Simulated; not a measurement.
# What r²SCAN and HSE06 cost for LaGa35N35

The system is a supercell of composition LaGa35N35. A run at the HSE06 level (71 atoms, 1×1×1 shifted k mesh) finished in 45 s, on one NVIDIA H100 GPU and 4 threads of an AMD EPYC 7R13 (Zen 3). Every run below took under a minute.

Cell: 71 atoms, edges of 9.656, 9.656 and 10.487 Å, angles of 90°, 90° and 120°, 11.93 Å³ per atom. Single points with forces, computed with an electronic-structure code. Settings: a 1×1×1 shifted k mesh; spin-polarised; total moment held. Each one ran with one NVIDIA H100 GPU and 4 threads of an AMD EPYC 7R13 (Zen 3).

| Method | Basis | Gap (eV) | Largest force (eV/Å) | Net moment (μB) | Wall time |
| --- | --- | --- | --- | --- | --- |
| r²SCAN | PAW (an earlier set), 500 eV | 0.85 | 0.243 | 1.00 | 9.6 s |
| HSE06 | PAW (an earlier set), 420 eV | 1.27 | 0.359 | 1.00 | 45 s |

No ratio is drawn from the two times, since the runs differ in settings. At one k point in this cell, the results of HSE06 may be off.

Times are wall-clock times, each measured once on a shared host, where other jobs can slow it. Other jobs may have used the GPU too. The times of the program are those of a development build of December 2026. With spin, its times can include a search for a lower state. Gaps lie between the cell's highest filled and lowest empty level on the k mesh. The 1×1×1 mesh is coarse, and a denser one would cost more. Results belong to these settings; their convergence is not shown here.
